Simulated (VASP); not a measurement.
# ThB2: results and run times by method

The system is a crystal of composition ThB2. A run at the r²SCAN level (3 atoms, 11×11×8 k mesh) took 10 min in VASP, with 1 MPI rank on an AMD EPYC (Zen 5).

Cell: 3 atoms, space group P6/mmm, edges of 3.336, 3.336 and 4.216 Å, angles of 90°, 90° and 120°, 13.55 Å³ per atom. Single point with forces and stress, run with VASP 6.6.1. Settings: plane waves to 500 eV with PAW (B, Th); a 6×6×4 k mesh; no spin polarisation. PBE took 12 s with 1 MPI rank on an AMD EPYC 7R13 (Zen 3). Result: no gap, pressure −0.1 GPa.

Another cell: 3 atoms, space group P6/mmm, edges of 3.411, 3.411 and 4.284 Å, angles of 90°, 90° and 60°, 14.39 Å³ per atom. Single point with forces and stress, run with VASP 6.6.1. Settings: plane waves to 800 eV with PAW (B, Th); an 11×11×8 k mesh; no spin polarisation. r²SCAN took 10 min with 1 MPI rank on an AMD EPYC (Zen 5). Result: no gap, pressure −7.5 GPa.

The time of r²SCAN includes a first step with PBE, which took 2.1 min.

Each step of the r²SCAN run was launched with `mpirun -np 1 vasp_std > vasp.out`.

Each time is the wall time of a single run on a shared host, where other jobs can slow it. Results belong to these settings; their convergence is not shown here.
